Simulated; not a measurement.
# The cost of calculations on InB10

InB10 has 11 atoms, and is taken here with a charge of +1 and with spin multiplicity 1. A run at the CCSD(T)/def2-SVP level (166 basis functions) needed 70 s, on 4 threads of an Arm Neoverse V2, building on an earlier run. Every run below took under five minutes.

Neighbour distances: B–B 1.55 to 1.90 Å. No bond of normal length joins In and B10, which come within 2.88 Å. Single points, run with an electronic-structure code. Settings: no search from other starts; core potential; started from an earlier run. Hardware for each run: 4 threads of an Arm Neoverse V2.

| Method | Basis | Energy (hartree) | Correlation energy (hartree) | HOMO–LUMO gap (eV) | Wall time | Notes |
| --- | --- | --- | --- | --- | --- | --- |
| PBE-D4 | def2-TZVP (360 functions) | −437.85864 | – | 1.62 | 11 s | also forces |
| r²SCAN-D4 | def2-TZVP (360 functions) | −438.12743 | – | 1.84 | 16 s |  |
| HF | def2-TZVP (360 functions) | −435.52313 | – | 7.92 | 10 s |  |
| PBE0-D4 | def2-TZVP (360 functions) | −437.88111 | – | 3.20 | 18 s |  |
| r²SCANh-D4 | def2-TZVP (360 functions) | −438.10224 | – | 2.43 | 21 s |  |
| ωB97X-V | def2-TZVP (360 functions) | −438.09767 | – | 7.08 | 32 s |  |
| MP2 | def2-TZVP (360 functions) | −436.78832 | −1.26519 | – | 17 s | 14 frozen orbitals |
| CCSD(T) | def2-SVP (166 functions) | −436.26722 | −1.00380 | – | 70 s | 14 frozen orbitals |

No ratio to PBE-D4/def2-TZVP is drawn for the higher levels, since the runs differ in settings.

The CCSD(T)/def2-SVP run was launched with `dft run in.yaml --threads 4 --pin off --events-out ev --progress --plain --max-ram 4787MiB`.

Each time is the wall time of a single run on a host shared with other jobs, which makes it rough. The program was a development build of December 2026, and later builds may differ in speed. Results belong to these settings; their convergence is not shown here.
